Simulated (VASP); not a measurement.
# MoS2: results and run times by method

The system is a periodic cell of composition MoS2. A run at the HSE06 level (3 atoms, 6×6×1 k mesh) needed 5.7 min in VASP, with 4 MPI ranks on an AMD EPYC 9R45 (Zen 5).

Starting cell: 3 atoms, edges of 3.192, 3.168 and 20.000 Å, angles of 90°, 90° and 120.2°, 58.23 Å³ per atom. Relaxations of the atoms, run with VASP 6.6.1. Settings: plane waves to 520 eV with PAW (Mo_sv, S); a 12×12×1 k mesh; no spin polarisation.
- LDA: 49 s with 4 MPI ranks on an Intel Xeon 6975P-C (Granite Rapids); gap 1.53 eV
- PBE: 49 s with 4 MPI ranks on an AMD EPYC 9R45 (Zen 5); gap 1.71 eV
- r²SCAN: 13 min with 4 MPI ranks on an Intel Xeon Platinum 8488C (Sapphire Rapids); gap 1.75 eV

No ratio to PBE is drawn for r²SCAN, since the runs differ in hardware and settings. From LDA to r²SCAN the gap goes from 1.53 to 1.75 eV.

Cell: 3 atoms, edges of 3.192, 3.168 and 20.000 Å, angles of 90°, 90° and 120.2°, 58.23 Å³ per atom. Its atoms' positions may differ from those above. Single points with forces and stress, computed with VASP 6.6.1. Settings: plane waves to 520 eV with PAW (Mo_sv, S). Hardware for each run: 4 MPI ranks on an AMD EPYC 9R45 (Zen 5).
- PBE+SOC (12×12×1 mesh; noncollinear spin; also populations): 4.7 min; largest force 0.002 eV/Å
- HSE06 (6×6×1 mesh; PRECFOCK = Fast; no spin polarisation): 5.7 min; gap 2.19 eV, largest force 0.547 eV/Å

No cost ratio is given, since the runs differ in settings. The time of HSE06 includes a first step with PBE, which took 14 s.

Each step of the HSE06 run was launched with `mpirun -np 4 vasp_std > vasp.out`.

Times are wall-clock times, each measured once on a host shared with other jobs, which makes it rough. Gaps are read on the k mesh, which can miss the band edges. Results belong to these settings; their convergence is not shown here.
